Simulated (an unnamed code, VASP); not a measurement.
# CNH2O: results and run times by method

The system is a crystal of composition CNH2O. A relaxation of cell and atoms at the r²SCAN level (20 atoms, 6×4×4 k mesh) needed 1.7 min in the unnamed code, on 4 threads of an Arm Neoverse V2.

Starting cell: 20 atoms, space group P2_1/c, edges of 3.543, 6.203 and 9.018 Å, angles of 90°, 113.3° and 90°, 9.10 Å³ per atom. Relaxation of cell and atoms, run with the unnamed code. Settings: plane waves to 500 eV with PAW; a 6×4×4 k mesh; no spin polarisation. r²SCAN took 1.7 min on 4 threads of an Arm Neoverse V2. Result: relaxed volume 9.08 Å³/atom, gap 3.93 eV.

The cell is the same as at the start above. Single point with forces and stress, run with VASP 6.6.1. Settings: plane waves to 520 eV with PAW (C, H, N, O); a 6×4×4 k mesh; no spin polarisation; PBE-D3(BJ). Result: gap 3.54 eV, pressure 0.4 GPa, largest force 0.379 eV/Å.

The r²SCAN run was launched with `dft run input.yaml --threads 4 --pin off --max-ram 9216MiB --backend cpu --events-out ev --progress --plain --runs-dir out`.

Each time is the wall time of a single run on a host shared with other jobs, which makes it rough. The unnamed code was a development build of December 2026, and later builds may differ in speed. Gaps are read on the k mesh, which can miss the band edges. Results belong to these settings; their convergence is not shown here.
